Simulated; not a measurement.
# C4H7NOSi: results and run times by method

C4H7NOSi (SMILES Nc1ccoc1[SiH3]) has 14 atoms, and is taken here as neutral and with spin multiplicity 1. A run at the CCSD(T)/def2-SVP level (137 basis functions) needed 77 s, on 2 threads of an AMD EPYC (Zen 3). Every run below took under five minutes.

Neighbour distances include: Si–C 1.85 Å, C–O 1.34 to 1.39 Å, C–N 1.38 Å, C–C 1.37 to 1.44 Å. Single points, computed with an electronic-structure code. Hardware for each run: 2 threads of an AMD EPYC (Zen 3).

| Method | Basis | Energy (hartree) | Correlation energy (hartree) | Wall time | Notes |
| --- | --- | --- | --- | --- | --- |
| MP2 | def2-TZVPP (326 functions) | −575.07636 | −1.20043 | 36 s | 11 frozen orbitals |
| CCSD(T) | def2-SVP (137 functions) | −574.51033 | −1.06176 | 77 s | 11 frozen orbitals |

No ratio is drawn from the two times, since the runs differ in settings.

Another geometry was used too. Neighbour distances include: Si–C 1.86 Å, C–O 1.33 to 1.37 Å, C–N 1.38 Å, C–C 1.36 to 1.42 Å. Single point, run with an electronic-structure code. Settings: def2-SVP (137 functions); no search from other starts. r²SCAN-D4 took 6.6 s on 2 threads of an AMD EPYC (Zen 3). Result: energy −575.58803 hartree, HOMO–LUMO gap 4.32 eV.

The CCSD(T)/def2-SVP run was launched with `dft run input.yaml --threads 2 --pin off --max-ram 5220MiB --events-out events.jsonl --progress --plain --runs-dir runs`.

Each time is the wall time of a single run on a shared host, where other jobs can slow it. The program was a development build of December 2026, and later builds may differ in speed. Unless noted, its times include a search for a lower state from other starts. Results belong to these settings; their convergence is not shown here.
